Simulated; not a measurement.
# How long does PBE0 take for CHAlSi?

CHAlSi has 4 atoms, and is taken here as neutral and with spin multiplicity 1. A geometry optimisation at the PBE0/def2-TZVP level (111 basis functions) needed 79 s, on 1 thread of an Intel Xeon Platinum 8259CL (Cascade Lake). Every run below took under five minutes.

Neighbour distances at the start: Al–Si 2.37 Å, Al–C 1.87 Å, C–H 1.10 Å. Geometry optimisation, computed with an electronic-structure code. Settings: def2-TZVP (111 functions). PBE0 took 79 s on 1 thread of an Intel Xeon Platinum 8259CL (Cascade Lake). Result: energy −570.27880 hartree, dipole 0.31 D.

Neighbour distances at the start: Al–Si 1.69 Å, Al–C 1.78 Å, C–H 1.06 Å. Geometry optimisation, run with an electronic-structure code. Settings: def2-SVP (55 functions). PBE-D4 took 15 s on 2 threads of an Arm Neoverse V1. Result: energy −570.01051 hartree, dipole 0.41 D.

The PBE0/def2-TZVP run was launched with `dft run in.yaml --threads 1 --pin off --events-out ev --progress --plain --max-ram 2176MiB`.

Each time is the wall time of a single run on a host shared with other jobs, which makes it rough. The program was a development build of December 2026, and later builds may differ in speed. Unless noted, its times include a search for a lower state from other starts. Results belong to these settings; their convergence is not shown here.
